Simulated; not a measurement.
# The cost of calculations on Li8Ba8OF24

The system is a supercell of composition Li8Ba8OF24 with a charge of +1 per cell. A run at the HSE06 level (41 atoms, 1×1×1 shifted k mesh) took 9.5 s, on one NVIDIA GB200 GPU and 8 threads of an Arm Neoverse V2. Every run below took under five minutes.

Cell: 41 atoms, edges of 7.917 Å, angles of 90°, 12.10 Å³ per atom. Single point with forces, populations and analysis of states, run with an electronic-structure code. Settings: plane waves to 420 eV with PAW; a 1×1×1 shifted k mesh; spin-polarised; symmetry off; total moment held. HSE06 took 9.5 s on one NVIDIA GB200 GPU and 8 threads of an Arm Neoverse V2. Result: gap 2.81 eV, largest force 0.594 eV/Å, net moment 1.00 μB.

The forces show that the atoms are well away from equilibrium.

Starting cell: 41 atoms, edges of 7.917 Å, angles of 90°, 12.10 Å³ per atom. Its atoms' positions may differ from those above. Relaxation of the atoms, run with an electronic-structure code. Further output: populations. Settings: plane waves to 420 eV with PAW; a 1×1×1 shifted k mesh; spin-polarised; symmetry off. PBEsol took 2.1 min on 8 threads of an Intel Xeon 6975P-C (Granite Rapids). Result: gap 0.78 eV, net moment 3.00 μB.

The HSE06 run was launched with `dft run in.yaml --threads 8 --pin off --max-ram 118750MiB --runs-dir r --events-out ev --progress --plain --backend cuda --devices 0, --max-vram 170GiB`.

Times are wall-clock times, each measured once on a shared host, where other jobs can slow it. Other jobs may have used the GPU too. The program was a development build of December 2026, and later builds may differ in speed. With spin, its times can include a search for a lower state. Gaps lie between the cell's highest filled and lowest empty level on the k mesh. The 1×1×1 mesh is coarse, and a denser one would cost more. The results hold for the settings shown, and need not be converged.
